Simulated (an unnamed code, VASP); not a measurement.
Timings for NaLiCl2: PBE, G₀W₀@PBE and more

The system is a crystal of composition NaLiCl2. A run at the G₀W₀@PBE level (4 atoms, 4×4×4 k mesh) took 51 min in VASP, with 1 MPI rank on an Intel Xeon.

Cell: 4 atoms, space group R-3m, edges of 6.618 Å, angles of 33.2°, 19.36 Å³ per atom. Single points, computed with VASP 6.6.1. Settings: no spin polarisation.

Method       Basis                                 k mesh  Gap (eV)  Largest force (eV/Å)  Wall time  Hardware                                               Notes
PBE          PAW (Cl, Li_sv, Na_pv), 520 eV        8×8×8   5.60      0.068                 2.2 min    1 MPI rank, Intel Xeon 6975P-C (Granite Rapids)        also forces and stress
r²SCAN       PAW (Cl, Li_sv, Na_pv), 520 eV        8×8×8   6.47      0.010                 8.9 min    1 MPI rank, Intel Xeon 6975P-C (Granite Rapids)        also forces and stress
HSE06        PAW (Cl, Li_sv, Na_pv), 520 eV        4×4×4   6.98      0.054                 83 min     1 MPI rank, Intel Xeon Platinum 8259CL (Cascade Lake)  also forces and stress
G₀W₀@PBE     PAW (Cl_GW, Li_GW, Na_sv_GW), 500 eV  4×4×4   8.28      –                     51 min     1 MPI rank, Intel Xeon                                 303 bands; screening to 140 eV; PRECFOCK = Fast
G₀W₀@PBEsol  PAW (Cl_GW, Li_GW, Na_sv_GW), 500 eV  4×4×4   8.03      –                     14 min     1 MPI rank, AMD EPYC (Zen 5)                           56 bands; screening to 100 eV; PRECFOCK = Fast
G₀W₀@r²SCAN  PAW (Cl_GW, Li_GW, Na_sv_GW), 500 eV  4×4×4   8.71      –                     41 min     1 MPI rank, Intel Xeon 6975P-C (Granite Rapids)        303 bands; screening to 140 eV; PRECFOCK = Fast

No ratio to PBE is drawn for the higher levels, because of different hardware or settings or possibly different loads on the hosts. The gap is 0.87 eV wider with r²SCAN than with PBE. The 8.28 eV of G₀W₀@PBE is a quasiparticle gap; its starting point has 5.60 eV. The times of r²SCAN and HSE06 include a first step with PBE, which took 95 s and 39 s. Of the 41 min for G₀W₀@r²SCAN, the GW step itself took 34 min. A busy host probably lengthened the run of PBE.

The cell is the same as above. Single points, computed with the unnamed code. Settings: no spin polarisation.

Method    Basis        k mesh  Gap (eV)  Pressure (GPa)  Largest force (eV/Å)  Notes
PBE       PAW, 420 eV  6×6×6   5.60      1.0             0.064                 also forces and stress
r²SCAN    PAW, 500 eV  6×6×6   6.43      0.0             0.003                 also forces and stress
HSE06     PAW, 420 eV  4×4×4   6.98      0.4             0.045                 also forces, stress and bands on a path
G₀W₀@PBE  PAW, 420 eV  4×4×4   8.30      –               –                     535 empty bands; screening to 210 eV; contour deformation

No ratio to PBE is drawn for r²SCAN, HSE06 or G₀W₀@PBE, since the runs differ in hardware and settings. The 8.30 eV of G₀W₀@PBE is a quasiparticle gap; its starting point has 5.60 eV.

Starting cell: 4 atoms, space group R-3m, edges of 7.640 Å, angles of 31.6°, 27.21 Å³ per atom. Relaxation of cell and atoms, computed with the unnamed code. Further output: fields on a grid. Settings: plane waves to 500 eV with PAW; a 6×6×6 k mesh; no spin polarisation; r²SCAN+rVV10. Result: relaxed volume 26.47 Å³/atom, gap 4.83 eV.

Each step of the G₀W₀@PBE (VASP) run was launched with:
    mpirun -np 1 vasp_std > vasp.out

Times are wall-clock times, each measured once on a shared host, where other jobs can slow it. The unnamed code was a development build of December 2026. Gaps are read on the k mesh, which can miss the band edges. Results belong to these settings; their convergence is not shown here.
